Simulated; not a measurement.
# What HF and r²SCAN cost for CH2LiO2

CH2LiO2 has 6 atoms, and is taken here as neutral and with spin multiplicity 2. A run at the r²SCAN-D4/def2-SVP level (61 basis functions) needed 2.1 s, on 2 threads of an Arm Neoverse V2. Every run below took under ten seconds.

Neighbour distances: C–O 1.12 Å, Li–O 1.59 to 1.89 Å. No bond of normal length joins CLiO2, H and H, which come within 0.80 Å. Single points, computed with an electronic-structure code. Settings: unrestricted. Each one ran with 2 threads of an Arm Neoverse V2.

| Method | Basis | Energy (hartree) | Wall time | Notes |
| --- | --- | --- | --- | --- |
| r²SCAN-D4 | def2-SVP (61 functions) | −196.89564 | 2.1 s | no search from other starts |
| HF | STO-3G (22 functions) | −193.49951 | 0.34 s |  |

No ratio is drawn from the two times, since the runs differ in settings. ⟨S²⟩ of the unrestricted determinant reaches 0.94, against 0.75 for a pure spin state.

The r²SCAN-D4/def2-SVP run was launched with `dft run input.yaml --threads 2 --pin off --max-ram 4350MiB --events-out events.jsonl --progress --plain --runs-dir runs`.

Times are wall-clock times, each measured once on a host shared with other jobs, which makes it rough. The program was a development build of December 2026, and later builds may differ in speed. Unless noted, its times include a search for a lower state from other starts. Results belong to these settings; their convergence is not shown here.
